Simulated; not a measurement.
# C6H12O2: results and run times by method

C6H12O2 (SMILES CCC1(CO)COC1) has 20 atoms, and is taken here as neutral and with spin multiplicity 1. A geometry optimisation at the PBE0-D4/def2-TZVP level (320 basis functions) took 3.1 min, on 4 threads of an Arm Neoverse N1. Every run below took under five minutes.

Neighbour distances at the start: C–O 1.42 to 1.44 Å, C–C 1.53 to 1.55 Å, O–H 0.98 Å, C–H 1.11 to 1.12 Å. Geometry optimisations, computed with an electronic-structure code.
- LDA (def2-SVP, 172 functions): 15 s on 4 threads of an AMD EPYC 9R14 (Zen 4); energy −382.69387 hartree, dipole 0.86 D
- HF (6-31G*, 144 functions): 16 s on 4 threads of an AMD EPYC 9R14 (Zen 4); energy −383.86192 hartree, dipole 0.77 D
- PBE0-D4 (def2-TZVP, 320 functions): 3.1 min on 4 threads of an Arm Neoverse N1; energy −385.98025 hartree, dipole 0.73 D

No ratio to LDA/def2-SVP is drawn for PBE0-D4/def2-TZVP, since the runs differ in hardware and settings.

The PBE0-D4/def2-TZVP run was launched with `dft run input.yaml --threads 4 --pin off --max-ram 10240MiB --backend cpu --events-out ev --progress --plain --runs-dir out`.

Each time is the wall time of a single run on a host shared with other jobs, which makes it rough. The times of the program are those of a development build of December 2026. Unless noted, its times include a search for a lower state from other starts. Results belong to these settings; their convergence is not shown here.
